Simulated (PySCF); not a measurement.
# Timings for C3H12OSi2: PW91 and PBE0

C3H12OSi2 (SMILES COC([SiH3])C[SiH3]) has 18 atoms, and is taken here as neutral and with spin multiplicity 1. An NMR calculation at the PBE0/def2-SVP level (152 basis functions) needed 18 s in PySCF, on 1 thread of an Arm Neoverse V2. Every run below took under a minute.

Neighbour distances include: Si–C 1.91 Å, C–O 1.40 to 1.43 Å, C–C 1.52 Å, Si–H 1.46 to 1.47 Å. NMR calculations, run with PySCF 2.14.0 (with in-house routines). Settings: density fitting. Each one ran with 1 thread of an Arm Neoverse V2.

| Method | Basis | Mean C shielding (ppm) | Mean H shielding (ppm) | HOMO–LUMO gap (eV) | Wall time | Notes |
| --- | --- | --- | --- | --- | --- | --- |
| PW91 | pcSseg-1 (176 functions) | 128.2 | 28.32 | 5.66 | 30 s |  |
| PBE0 | def2-SVP (152 functions) | 149.1 | 28.62 | 8.09 | 18 s | also field gradients |

No ratio is drawn from the two times, since the runs differ in settings.

Times are wall-clock times, each measured once on a shared host, where other jobs can slow it. Results belong to these settings; their convergence is not shown here.
